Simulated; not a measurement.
# Timings for C4H7F2N: r²SCAN, CCSD(T) and more

C4H7F2N (SMILES NC1CCC1(F)F) has 14 atoms, and is taken here as neutral and with spin multiplicity 1. A run at the CCSD(T)/def2-SVP level (133 basis functions) finished in 22 s, on 4 threads of an Arm Neoverse V2. Every run below took under a minute.

Neighbour distances include: C–F 1.36 to 1.38 Å, C–N 1.44 Å, C–C 1.54 to 1.58 Å, N–H 1.03 Å. Single points, computed with an electronic-structure code. Hardware for each run: 4 threads of an Arm Neoverse V2.

| Method | Basis | Energy (hartree) | Correlation energy (hartree) | Wall time | Notes |
| --- | --- | --- | --- | --- | --- |
| MP2 | def2-TZVPP (315 functions) | −410.38962 | −1.37589 | 6.9 s | 7 frozen orbitals |
| CCSD(T) | def2-SVP (133 functions) | −409.69807 | −1.16922 | 22 s | 7 frozen orbitals |

No cost ratio is given, since the runs differ in settings.

Another geometry was used too. Neighbour distances include: C–F 1.35 to 1.36 Å, C–N 1.44 Å, C–C 1.53 to 1.55 Å, N–H 1.01 Å. Single point, run with an electronic-structure code. Settings: def2-SVP (133 functions); no search from other starts. r²SCAN-D4 took 1.5 s on 4 threads of an Arm Neoverse V2. Result: energy −410.53085 hartree.

The CCSD(T)/def2-SVP run was launched with `dft run input.yaml --threads 4 --pin off --max-ram 7830MiB --events-out events.jsonl --progress --plain --runs-dir runs`.

Each time is the wall time of a single run on a host shared with other jobs, which makes it rough. The times of the program are those of a development build of December 2026. Unless noted, its times include a search for a lower state from other starts. Results belong to these settings; their convergence is not shown here.
